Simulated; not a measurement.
# Timings for C2H8BFS: LDA, CCSD(T) and more

C2H8BFS has 13 atoms, and is taken here as neutral and with spin multiplicity 1. A run at the CCSD(T)/def2-TZVPP level (278 basis functions) finished in 3.1 min, on 4 threads of an Arm Neoverse V2.

Neighbour distances: B–F 1.34 Å, B–C 1.56 to 1.57 Å, S–H 1.34 Å, C–H 1.09 to 1.10 Å. No bond of normal length joins C2H6BF and H2S, which come within 3.03 Å. Single points, run with an electronic-structure code. Each run used 4 threads of an Arm Neoverse V2.

| Method | Basis | Energy (hartree) | Correlation energy (hartree) | HOMO–LUMO gap (eV) | Dipole (D) | Wall time | Notes |
| --- | --- | --- | --- | --- | --- | --- | --- |
| LDA | def2-TZVPP (278 functions) | −600.99983 | – | 5.58 | – | 1.1 s |  |
| revPBE-D4 | def2-TZVPP (278 functions) | −603.96571 | – | 5.77 | – | 1.8 s |  |
| B97M-V | def2-TZVPP (278 functions) | −603.96433 | – | 6.44 | – | 8.0 s |  |
| r²SCAN-D4 | def2-TZVPP (278 functions) | −603.94807 | – | 6.42 | 0.31 | 4.0 s | also forces |
| HSE06-D4 | def2-TZVPP (278 functions) | −603.69716 | – | 7.21 | – | 2.9 s |  |
| PBE0-D4 | def2-TZVPP (278 functions) | −603.71657 | – | 7.99 | – | 2.6 s |  |
| r²SCANh-D4 | def2-TZVPP (278 functions) | −603.93843 | – | 7.25 | – | 4.3 s |  |
| PBE-QIDH | def2-TZVPP (278 functions) | −603.60077 | – | – | – | 4.9 s | 9 frozen orbitals |
| MP2 | def2-QZVPP (538 functions) | −603.21445 | −0.96928 | – | – | 21 s | 9 frozen orbitals |
| RPA@PBE | def2-TZVPP (278 functions) | −603.67744 | −1.50673 | – | – | 4.9 s | 9 frozen orbitals |
| CCSD(T) | def2-TZVPP (278 functions) | −603.21663 | −0.99211 | – | – | 3.1 min | 9 frozen orbitals |

With matching settings and hardware, PBE-QIDH/def2-TZVPP took about 4.2 times as long as LDA/def2-TZVPP, RPA@PBE/def2-TZVPP about 4.3 times and CCSD(T)/def2-TZVPP about 160 times. No ratio to LDA/def2-TZVPP is drawn for r²SCAN-D4/def2-TZVPP or MP2/def2-QZVPP, since the runs differ in settings.

The CCSD(T)/def2-TZVPP run was launched with `dft run in.yaml --threads 4 --pin off --events-out ev --progress --plain --max-ram 10444MiB`.

Each time is the wall time of a single run on a host shared with other jobs, which makes it rough. The program was a development build of December 2026, and later builds may differ in speed. Unless noted, its times include a search for a lower state from other starts. Results belong to these settings; their convergence is not shown here.
